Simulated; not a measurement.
# Timings for C3H9NSi: PBE, CCSD(T) and more

C3H9NSi has 14 atoms, and is taken here as neutral and with spin multiplicity 1. A run at the CCSD(T)/def2-TZVPP level (292 basis functions) needed 74 s, on 8 threads of an Intel Xeon Platinum 8488C (Sapphire Rapids).

Neighbour distances include: Si–N 1.72 Å, C–N 1.26 Å, C–C 1.50 Å, Si–H 1.49 to 1.50 Å. The geometry need not be a minimum. Single points, computed with an electronic-structure code. Each one ran with 8 threads of an Intel Xeon Platinum 8488C (Sapphire Rapids).

| Method | Basis | Energy (hartree) | Correlation energy (hartree) | HOMO–LUMO gap (eV) | Wall time | Notes |
| --- | --- | --- | --- | --- | --- | --- |
| BLYP-D4 | def2-TZVPP (292 functions) | −463.98953 | – | – | 1.4 s |  |
| PBE-D4 | def2-TZVPP (292 functions) | −463.67647 | – | – | 1.2 s |  |
| B97M-V | def2-TZVPP (292 functions) | −463.97854 | – | – | 3.6 s |  |
| r²SCAN-D4 | def2-TZVPP (292 functions) | −463.92483 | – | – | 2.0 s |  |
| HF | STO-3G (38 functions) | −456.78475 | – | – | 0.15 s |  |
| B3LYP-D4 | def2-TZVPP (292 functions) | −464.10556 | – | – | 1.4 s |  |
| PBE0-D4 | def2-TZVPP (292 functions) | −463.72737 | – | 6.33 | 1.8 s |  |
| ωB97M-V | def2-TZVPP (292 functions) | −463.94140 | – | – | 3.4 s |  |
| B2PLYP | def2-TZVPP (292 functions) | −463.77752 | – | – | 3.0 s | 9 frozen orbitals |
| MP2 | def2-QZVPP (568 functions) | −463.22044 | −0.89330 | – | 15 s | 9 frozen orbitals |
| RPA@PBE | def2-TZVPP (292 functions) | −463.68089 | −1.43080 | – | 2.8 s | 9 frozen orbitals |
| CCSD(T) | def2-TZVPP (292 functions) | −463.23807 | −0.92840 | – | 74 s | 9 frozen orbitals |

On like hardware and at like settings, B2PLYP/def2-TZVPP took about 2.5 times as long as PBE-D4/def2-TZVPP, RPA@PBE/def2-TZVPP about 2.3 times and CCSD(T)/def2-TZVPP about 61 times. No ratio to PBE-D4/def2-TZVPP is drawn for MP2/def2-QZVPP, since the runs differ in settings.

The CCSD(T)/def2-TZVPP run was launched with `dft run in.yaml --threads 8 --pin off --events-out ev --progress --plain --max-ram 19148MiB`.

Times are wall-clock times, each measured once on a shared host, where other jobs can slow it. The program was a development build of December 2026, and later builds may differ in speed. Unless noted, its times include a search for a lower state from other starts. Results belong to these settings; their convergence is not shown here.
